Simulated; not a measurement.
# What HF and r²SCAN cost for SnSiNH4

SnSiNH4 (SMILES [SiH3][N]=[SnH]) has 7 atoms, and is taken here as neutral and with spin multiplicity 2. A run at the r²SCAN-D4/def2-SVP level (78 basis functions) needed 3.9 s, on 1 thread of an AMD EPYC 7R43 (Zen 3). Every run below took under ten seconds.

Neighbour distances: Sn–N 1.93 Å, Si–N 1.70 Å, Sn–H 1.87 Å, Si–H 1.47 Å. Single points, run with an electronic-structure code. Settings: unrestricted. Hardware for each run: 1 thread of an AMD EPYC 7R43 (Zen 3).

| Method | Basis | Energy (hartree) | Wall time | Notes |
| --- | --- | --- | --- | --- |
| r²SCAN-D4 | def2-SVP (78 functions) | −560.76975 | 3.9 s | no search from other starts; core potential |
| HF | STO-3G (45 functions) | −6304.91286 | 3.9 s |  |

No ratio is drawn from the two times, since the runs differ in settings.

The r²SCAN-D4/def2-SVP run was launched with `dft run input.yaml --threads 1 --pin off --max-ram 2610MiB --events-out events.jsonl --progress --plain --runs-dir runs`.

Each time is the wall time of a single run on a host shared with other jobs, which makes it rough. The times of the program are those of a development build of December 2026. Unless noted, its times include a search for a lower state from other starts. Results belong to these settings; their convergence is not shown here.
